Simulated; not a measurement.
# C4H8O3: results and run times by method

C4H8O3 (SMILES O=COCCCO) has 15 atoms, and is taken here as neutral and with spin multiplicity 1. A run at the r²SCAN-D4/def2-SVP level (138 basis functions) needed 1.6 s, on 4 threads of an Arm Neoverse V2.

Neighbour distances: C–O 1.20 to 1.43 Å, C–C 1.53 Å, O–H 0.96 Å, C–H 1.09 to 1.10 Å. Single points, computed with an electronic-structure code. Hardware for each run: 4 threads of an Arm Neoverse V2.

| Method | Basis | Energy (hartree) | Wall time | Notes |
| --- | --- | --- | --- | --- |
| r²SCAN-D4 | def2-SVP (138 functions) | −382.41302 | 1.6 s | no search from other starts |
| HF | STO-3G (43 functions) | −375.78025 | 0.14 s |  |

No ratio is drawn from the two times, since the runs differ in settings.

The r²SCAN-D4/def2-SVP run was launched with `dft run input.yaml --threads 4 --pin off --max-ram 7830MiB --events-out events.jsonl --progress --plain --runs-dir runs`.

Times are wall-clock times, each measured once on a host shared with other jobs, which makes it rough. The program was a development build of December 2026, and later builds may differ in speed. Unless noted, its times include a search for a lower state from other starts. The results hold for the settings shown, and need not be converged.
